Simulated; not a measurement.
# Si3HOF at 2 levels of theory: results, times and hardware

Si3HOF (SMILES F[Si]1=[SiH]O[Si]1) has 6 atoms, and is taken here as neutral and with spin multiplicity 1. A run at the r²SCAN-D4/def2-SVP level (87 basis functions) took 2.0 s, on 1 thread of an Intel Xeon 6975P-C (Granite Rapids). Every run below took under ten seconds.

Neighbour distances: Si–Si 2.33 to 2.34 Å, Si–F 1.67 Å, Si–O 1.63 to 1.70 Å, Si–H 1.48 Å. Single points, computed with an electronic-structure code. Each run used 1 thread of an Intel Xeon 6975P-C (Granite Rapids).

| Method | Basis | Energy (hartree) | HOMO–LUMO gap (eV) | Wall time | Notes |
| --- | --- | --- | --- | --- | --- |
| r²SCAN-D4 | def2-SVP (87 functions) | −1043.55413 | 0.76 | 2.0 s | no search from other starts |
| HF | STO-3G (38 functions) | −1029.16742 | – | 0.28 s |  |

No ratio is drawn from the two times, since the runs differ in settings.

The r²SCAN-D4/def2-SVP run was launched with `dft run input.yaml --threads 1 --pin off --max-ram 2610MiB --events-out events.jsonl --progress --plain --runs-dir runs`.

Times are wall-clock times, each measured once on a shared host, where other jobs can slow it. The times of the program are those of a development build of December 2026. Unless noted, its times include a search for a lower state from other starts. The results hold for the settings shown, and need not be converged.
